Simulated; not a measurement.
C3H at 6 levels of theory: results, times and hardware

C3H has 4 atoms, and is taken here with a charge of −1 and with spin multiplicity 1. A run at the CCSD(T)/def2-TZVPPD level (128 basis functions) took 3.3 s, on 2 threads of an Arm Neoverse V2. Every run below took under ten seconds.

Neighbour distances: C–C 1.37 to 1.48 Å, C–H 1.09 Å. Single points, computed with an electronic-structure code. Settings: def2-TZVPPD (128 functions). Hardware for each run: 2 threads of an Arm Neoverse V2.

Method     Energy (hartree)  Correlation energy (hartree)  HOMO–LUMO gap (eV)  Wall time  Notes
PBE-D4     −114.64407        –                             –                   0.80 s
r²SCAN-D4  −114.71958        –                             –                   1.8 s
B3LYP-D4   −114.80043        –                             –                   1.1 s
PBE0-D4    −114.64931        –                             4.45                0.95 s
ωB97M-V    −114.75782        –                             –                   3.1 s
CCSD(T)    −114.53538        −0.48240                      –                   3.3 s      3 frozen orbitals

With matching settings and hardware, ωB97M-V took about 1.7 times as long as r²SCAN-D4, and CCSD(T) about 1.9 times. No ratio to r²SCAN-D4 is drawn for PBE0-D4, because of a very short run. The highest filled level lies above zero in at least one run, where the extra charge is then held only by the finite basis.

The CCSD(T) run was launched with:
    dft run in.yaml --threads 2 --pin off --events-out ev --progress --plain --max-ram 4352MiB

Times are wall-clock times, each measured once on a host shared with other jobs, which makes it rough. The program was a development build of December 2026, and later builds may differ in speed. Unless noted, its times include a search for a lower state from other starts. The results hold for the settings shown, and need not be converged.
